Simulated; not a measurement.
# The cost of calculations on AlSnSiH4

AlSnSiH4 (SMILES [SiH2][Al+][SnH2-]) has 7 atoms, and is taken here as neutral and with spin multiplicity 2. A run at the r²SCAN-D4/def2-SVP level (82 basis functions) took 3.9 s, on 1 thread of an Intel Xeon Platinum 8488C (Sapphire Rapids). Every run below took under ten seconds.

Neighbour distances: Al–Sn 2.54 Å, Al–Si 2.39 Å, Sn–H 1.86 Å, Si–H 1.49 Å. Single points, computed with an electronic-structure code. Settings: unrestricted. Hardware for each run: 1 thread of an Intel Xeon Platinum 8488C (Sapphire Rapids).
- r²SCAN-D4 (def2-SVP, 82 functions; no search from other starts; core potential): 3.9 s; energy −748.39331 hartree
- HF (STO-3G, 49 functions): 1.2 s; energy −6490.08009 hartree

No cost ratio is given, since the runs differ in settings.

The r²SCAN-D4/def2-SVP run was launched with `dft run input.yaml --threads 1 --pin off --max-ram 2610MiB --events-out events.jsonl --progress --plain --runs-dir runs`.

Each time is the wall time of a single run on a shared host, where other jobs can slow it. The program was a development build of December 2026, and later builds may differ in speed. Unless noted, its times include a search for a lower state from other starts. Results belong to these settings; their convergence is not shown here.
